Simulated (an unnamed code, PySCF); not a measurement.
C3H10BFO2 at 4 levels of theory: results, times and hardware

C3H10BFO2 (SMILES C[O+](C)[BH2-]OCF) has 17 atoms, and is taken here as neutral and with spin multiplicity 1. A run at the CCSD(T)/def2-SVP level (148 basis functions) finished in 51 s in the unnamed code, on 4 threads of an Arm Neoverse V1.

Neighbour distances include: C–F 1.40 Å, C–O 1.37 to 1.44 Å, B–O 1.42 to 1.74 Å, C–H 1.10 to 1.12 Å. Single points, computed with the unnamed code. Each run used 4 threads of an Arm Neoverse V1.

Method   Basis                       Energy (hartree)  Correlation energy (hartree)  Wall time  Notes
MP2      def2-TZVPP (357 functions)  −394.81312        −1.37350                      11 s       7 frozen orbitals
CCSD(T)  def2-SVP (148 functions)    −394.15835        −1.18213                      51 s       7 frozen orbitals

No ratio is drawn from the two times, since the runs differ in settings.

Another geometry was used too. Neighbour distances include: C–F 1.39 Å, C–O 1.35 to 1.42 Å, B–O 1.42 to 1.76 Å, C–H 1.09 to 1.10 Å. NMR calculation, run with PySCF 2.14.0 (with in-house routines). Settings: pcSseg-1 (169 functions); density fitting; PBE0. Result: mean C shielding 108.9 ppm, mean H shielding 27.76 ppm, HOMO–LUMO gap 9.08 eV.

Another geometry was used too. Neighbour distances include: C–F 1.39 Å, C–O 1.35 to 1.42 Å, B–O 1.42 to 1.75 Å, C–H 1.09 to 1.10 Å. Single point, run with the unnamed code. Settings: def2-SVP (148 functions); no search from other starts. r²SCAN-D4 took 2.0 s on 4 threads of an Arm Neoverse V1. Result: energy −394.97088 hartree.

The CCSD(T)/def2-SVP run was launched with:
    dft run input.yaml --threads 4 --pin off --max-ram 7830MiB --events-out events.jsonl --progress --plain --runs-dir runs

Times are wall-clock times, each measured once on a shared host, where other jobs can slow it. The unnamed code was a development build of December 2026, and later builds may differ in speed. Unless noted, its times include a search for a lower state from other starts. Results belong to these settings; their convergence is not shown here.
